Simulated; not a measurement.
# What LDA and CCSD(T) cost for C3H10ClGaOSi

C3H10ClGaOSi (SMILES C[CH](C)[Ga]([Cl])[O][SiH3]) has 17 atoms, and is taken here as neutral and with spin multiplicity 1. A run at the CCSD(T)/def2-TZVPP level (396 basis functions) took 42 s, on one NVIDIA H100 GPU and 2 threads of an AMD EPYC 7R13 (Zen 3).

Neighbour distances include: Ga–Cl 2.15 Å, Ga–O 1.78 Å, Ga–C 1.97 Å, Si–O 1.64 Å. Single points, run with an electronic-structure code. Hardware for each run: one NVIDIA H100 GPU and 2 threads of an AMD EPYC 7R13 (Zen 3).

| Method | Basis | Energy (hartree) | Correlation energy (hartree) | HOMO–LUMO gap (eV) | Dipole (D) | Wall time | Notes |
| --- | --- | --- | --- | --- | --- | --- | --- |
| LDA | def2-TZVPP (396 functions) | −2862.97844 | – | 5.06 | – | 3.2 s |  |
| BLYP-D4 | def2-TZVPP (396 functions) | −2870.34836 | – | 5.18 | – | 3.8 s |  |
| B97M-V | def2-TZVPP (396 functions) | −2869.76440 | – | 5.60 | – | 7.0 s |  |
| r²SCAN-D4 | def2-TZVPP (396 functions) | −2870.17082 | – | 5.72 | 2.94 | 4.6 s | also forces |
| BHLYP-D4 | def2-TZVPP (396 functions) | −2870.23032 | – | 9.10 | – | 4.8 s |  |
| HSE06-D4 | def2-TZVPP (396 functions) | −2869.57282 | – | 6.46 | – | 5.5 s |  |
| PBE0-D4 | def2-TZVPP (396 functions) | −2869.59959 | – | 7.23 | – | 5.5 s |  |
| PBE-QIDH | def2-TZVPP (396 functions) | −2869.06377 | – | – | – | 5.5 s | 23 frozen orbitals |
| MP2 | def2-QZVPP (757 functions) | −2867.92050 | −1.63031 | – | – | 19 s | 23 frozen orbitals |
| RPA@PBE | def2-TZVPP (396 functions) | −2868.26059 | −2.14412 | – | – | 3.4 s | 23 frozen orbitals |
| CCSD(T) | def2-TZVPP (396 functions) | −2867.63667 | −1.41798 | – | – | 42 s | 23 frozen orbitals |

No ratio to LDA/def2-TZVPP is drawn for the higher levels, because of different settings or a GPU on a shared host.

The CCSD(T)/def2-TZVPP run was launched with `dft run in.yaml --threads 2 --pin off --events-out ev --progress --plain --max-ram 22528MiB --backend cuda --devices 0, --max-vram 18GiB`.

Times are wall-clock times, each measured once on a host shared with other jobs, which makes it rough. Other jobs may have used the GPU too. The program was a development build of December 2026, and later builds may differ in speed. Unless noted, its times include a search for a lower state from other starts. The results hold for the settings shown, and need not be converged.
